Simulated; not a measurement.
# C12H10HfN2 at 3 levels of theory: results, times and hardware

C12H10HfN2 has 25 atoms, and is taken here with a charge of +1 and with spin multiplicity 2. A run at the PBE0-D4/def2-TZVP level (534 basis functions) took 6.0 s, on one NVIDIA H100 GPU and 2 threads of an AMD EPYC 7R13 (Zen 3).

Neighbour distances: Hf–C 2.24 to 2.54 Å, C–N 1.18 Å, C–C 1.42 to 1.43 Å, C–H 1.10 Å. Single points, computed with an electronic-structure code. Settings: def2-TZVP (534 functions); unrestricted; no search from other starts; density fitting; core potential. Each run used one NVIDIA H100 GPU and 2 threads of an AMD EPYC 7R13 (Zen 3).

| Method | Energy (hartree) | Wall time | Notes |
| --- | --- | --- | --- |
| BLYP-D4 | −620.58665 | 6.0 s | started from an earlier run |
| PBE-D4 | −620.09946 | 4.6 s | started from an earlier run |
| PBE0-D4 | −620.09164 | 6.0 s |  |

No ratio to PBE-D4 is drawn for PBE0-D4, since the runs differ in settings.

The PBE0-D4 run was launched with `dft run in.yaml --threads 2 --pin off --events-out ev --progress --plain --max-ram 22528MiB --backend cuda --devices 0, --max-vram 18GiB`.

Each time is the wall time of a single run on a shared host, where other jobs can slow it. Other jobs may have used the GPU too. The program was a development build of December 2026, and later builds may differ in speed. Results belong to these settings; their convergence is not shown here.
